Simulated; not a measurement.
# C2H6OSSi at 8 levels of theory: results, times and hardware

C2H6OSSi has 11 atoms, and is taken here as neutral and with spin multiplicity 1. A run at the CCSD(T)/def2-TZVPP level (261 basis functions) needed 79 s, on 4 threads of an Intel Xeon at 2.6 GHz.

Neighbour distances include: Si–S 2.13 Å, Si–O 1.66 Å, Si–C 1.87 to 2.27 Å, C–O 1.45 Å. Single points, run with an electronic-structure code. Each run used 4 threads of an Intel Xeon at 2.6 GHz.

| Method | Basis | Energy (hartree) | Correlation energy (hartree) | HOMO–LUMO gap (eV) | Dipole (D) | Wall time | Notes |
| --- | --- | --- | --- | --- | --- | --- | --- |
| PBE-D4 | def2-TZVPP (261 functions) | −842.36626 | – | 5.59 | 1.56 | 2.2 s | also forces |
| r²SCAN-D4 | def2-TZVPP (261 functions) | −842.73181 | – | 6.25 | 1.62 | 3.8 s | also forces |
| B3LYP-D4 | def2-TZVPP (261 functions) | −842.92246 | – | 7.28 | 1.67 | 3.9 s | also forces |
| PBE0-D4 | def2-TZVPP (261 functions) | −842.43914 | – | 7.80 | – | 2.6 s |  |
| ωB97X-V | def2-TZVPP (261 functions) | −842.71606 | – | 12.23 | – | 6.5 s |  |
| B2PLYP | def2-TZVPP (261 functions) | −842.49631 | – | – | – | 4.6 s | 13 frozen orbitals |
| MP2 | def2-QZVPP (491 functions) | −841.65383 | −0.93321 | – | – | 17 s | 13 frozen orbitals |
| CCSD(T) | def2-TZVPP (261 functions) | −841.64634 | −0.95337 | – | – | 79 s | 13 frozen orbitals |

With matching settings and hardware, r²SCAN-D4/def2-TZVPP took about 1.7 times as long as PBE-D4/def2-TZVPP, and B3LYP-D4/def2-TZVPP about 1.8 times. No ratio to PBE-D4/def2-TZVPP is drawn for the other higher levels, since the runs differ in settings.

The CCSD(T)/def2-TZVPP run was launched with `dft run in.yaml --threads 4 --pin off --events-out ev --progress --plain --max-ram 10444MiB`.

Each time is the wall time of a single run on a shared host, where other jobs can slow it. The times of the program are those of a development build of December 2026. Unless noted, its times include a search for a lower state from other starts. Results belong to these settings; their convergence is not shown here.
